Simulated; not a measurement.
The cost of calculations on CH8Si3

CH8Si3 (SMILES [SiH3]C[Si][SiH3]) has 12 atoms, and is taken here as neutral and with spin multiplicity 1. A run at the r²SCAN-D4/def2-SVP level (108 basis functions) needed 2.5 s, on 2 threads of an Arm Neoverse V2. Every run below took under ten seconds.

Neighbour distances: Si–Si 2.31 Å, Si–C 1.90 to 1.93 Å, Si–H 1.46 to 1.47 Å, C–H 1.09 Å. Single points, computed with an electronic-structure code. Each run used 2 threads of an Arm Neoverse V2.

Method     Basis                     Energy (hartree)  Wall time  Notes
r²SCAN-D4  def2-SVP (108 functions)  −910.90578        2.5 s      no search from other starts
HF         STO-3G (40 functions)     −898.82544        0.16 s

No ratio is drawn from the two times, since the runs differ in settings.

The r²SCAN-D4/def2-SVP run was launched with:
    dft run input.yaml --threads 2 --pin off --max-ram 4350MiB --events-out events.jsonl --progress --plain --runs-dir runs

Each time is the wall time of a single run on a host shared with other jobs, which makes it rough. The program was a development build of December 2026, and later builds may differ in speed. Unless noted, its times include a search for a lower state from other starts. The results hold for the settings shown, and need not be converged.
